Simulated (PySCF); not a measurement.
# C4H3N2: results and run times by method

C4H3N2 (SMILES [c]1cncnc1) has 9 atoms, and is taken here as neutral and with spin multiplicity 2. A run at the PBE0-D3(BJ)/def2-TZVP level (204 basis functions) finished in 26 s in PySCF, on 1 thread of an Arm Neoverse N1. Every run below took under five minutes.

Neighbour distances: C–N 1.33 to 1.34 Å, C–C 1.38 Å, C–H 1.10 Å. Single points, run with PySCF 2.14.0 (with in-house routines). Settings: def2-TZVP (204 functions); unrestricted; density fitting. Hardware for each run: 1 thread of an Arm Neoverse N1.

| Method | Energy (hartree) | Dipole (D) | Wall time |
| --- | --- | --- | --- |
| BLYP-D3(BJ) | −263.67170 | 0.90 | 32 s |
| PBE-D3(BJ) | −263.42429 | 0.89 | 35 s |
| r²SCAN-D3(BJ) | −263.58978 | 1.12 | 79 s |
| PBE0-D3(BJ) | −263.42879 | 1.20 | 26 s |

At the same numerical settings on the same kind of machine, PBE0-D3(BJ) took about 0.76 times as long as PBE-D3(BJ). A ratio under one can come from fewer iterations or a quieter host. No ratio to PBE-D3(BJ) is drawn for r²SCAN-D3(BJ), since the runs differ in settings.

Each time is the wall time of a single run on a shared host, where other jobs can slow it. Results belong to these settings; their convergence is not shown here.
